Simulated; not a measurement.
# CH5OS: results and run times by method

CH5OS has 8 atoms, and is taken here with a charge of +1 and with spin multiplicity 1. A run at the CCSD(T)/def2-TZVPP level (174 basis functions) finished in 46 s, on 2 threads of an Arm Neoverse N1. Every run below took under a minute.

Neighbour distances: C–O 1.23 Å, S–H 1.35 Å, O–H 1.12 Å, C–H 1.09 to 1.10 Å. No bond of normal length joins CH3O and H2S, which come within 1.79 Å. Single points, computed with an electronic-structure code. Settings: def2-TZVPP (174 functions). Hardware for each run: 2 threads of an Arm Neoverse N1.
- PBE-D4: 2.2 s; energy −513.97420 hartree
- r²SCAN-D4: 4.7 s; energy −514.18519 hartree
- B3LYP-D4: 3.3 s; energy −514.30596 hartree
- PBE0-D4: 3.2 s; energy −514.00774 hartree, HOMO–LUMO gap 5.42 eV
- ωB97M-V: 10 s; energy −514.19879 hartree
- CCSD(T) (7 frozen orbitals): 46 s; energy −513.58792 hartree, correlation energy −0.64772 hartree

On like hardware and at like settings, r²SCAN-D4 took about 2.1 times as long as PBE-D4, ωB97M-V about 4.5 times and CCSD(T) about 21 times.

The CCSD(T) run was launched with `dft run in.yaml --threads 2 --pin off --events-out ev --progress --plain --max-ram 4352MiB`.

Times are wall-clock times, each measured once on a shared host, where other jobs can slow it. The times of the program are those of a development build of December 2026. Unless noted, its times include a search for a lower state from other starts. Results belong to these settings; their convergence is not shown here.
